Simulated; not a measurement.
# The cost of calculations on CsKICl

The system is a crystal of composition CsKICl. A run at the r²SCAN level (4 atoms, 6×6×4 k mesh) took 56 s, on 1 thread of an Arm Neoverse V2, building on an earlier run. Every run below took under five minutes.

Cell: 4 atoms, space group P4mm, edges of 4.958, 4.958 and 7.883 Å, angles of 90°, 48.44 Å³ per atom. Single points, computed with an electronic-structure code. Settings: a 6×6×4 k mesh; no spin polarisation. Each one ran with 1 thread of an Arm Neoverse V2.

| Method | Basis | Gap (eV) | Pressure (GPa) | Wall time | Notes |
| --- | --- | --- | --- | --- | --- |
| PBE | PAW, 420 eV | 4.06 | 0.0 | 95 s | also forces, stress, bands on a path, DOS, Bader charges, populations and fields on a grid |
| r²SCAN | PAW, 500 eV | 4.63 | – | 56 s | started from an earlier run; also analysis of states |

No cost ratio is given, since the runs differ in settings.

The r²SCAN run was launched with `dft run input.yaml --threads 1 --pin off --max-ram 2560MiB --backend cpu --events-out ev --progress --plain --runs-dir out`.

Times are wall-clock times, each measured once on a host shared with other jobs, which makes it rough. The program was a development build of December 2026, and later builds may differ in speed. Gaps are read on the k mesh, which can miss the band edges. Results belong to these settings; their convergence is not shown here.
